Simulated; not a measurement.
# Timings for C2Si: PBE, CCSD(T) and more

C2Si has 3 atoms, and is taken here with a charge of −1 and with spin multiplicity 2. A run at the CCSD(T)/def2-TZVPD level (117 basis functions) took 3.8 s, on 4 threads of an Arm Neoverse V1, building on an earlier run. Every run below took under ten seconds.

Neighbour distances: Si–C 1.85 Å, C–C 1.27 Å. Single points, run with an electronic-structure code. Settings: def2-TZVPD (117 functions); unrestricted. Hardware for each run: 4 threads of an Arm Neoverse V1.

| Method | Energy (hartree) | Correlation energy (hartree) | Wall time | Notes |
| --- | --- | --- | --- | --- |
| PBE-D4 | −365.36606 | – | 0.85 s | no search from other starts; started from an earlier run |
| r²SCAN-D4 | −365.53343 | – | 2.2 s | no search from other starts; started from an earlier run |
| PBE0-D4 | −365.38948 | – | 1.3 s |  |
| CCSD(T) | −364.98659 | −0.42688 | 3.8 s | 7 frozen orbitals; no search from other starts; started from an earlier run |

No ratio to PBE-D4 is drawn for r²SCAN-D4, PBE0-D4 or CCSD(T), because of different settings or a start from an earlier run. The highest filled level lies above zero in at least one run, where the extra charge is then held only by the finite basis.

The CCSD(T) run was launched with `dft run in.yaml --threads 4 --pin off --events-out ev --progress --plain --max-ram 3916MiB`.

Times are wall-clock times, each measured once on a host shared with other jobs, which makes it rough. The times of the program are those of a development build of December 2026. Unless noted, its times include a search for a lower state from other starts. Results belong to these settings; their convergence is not shown here.
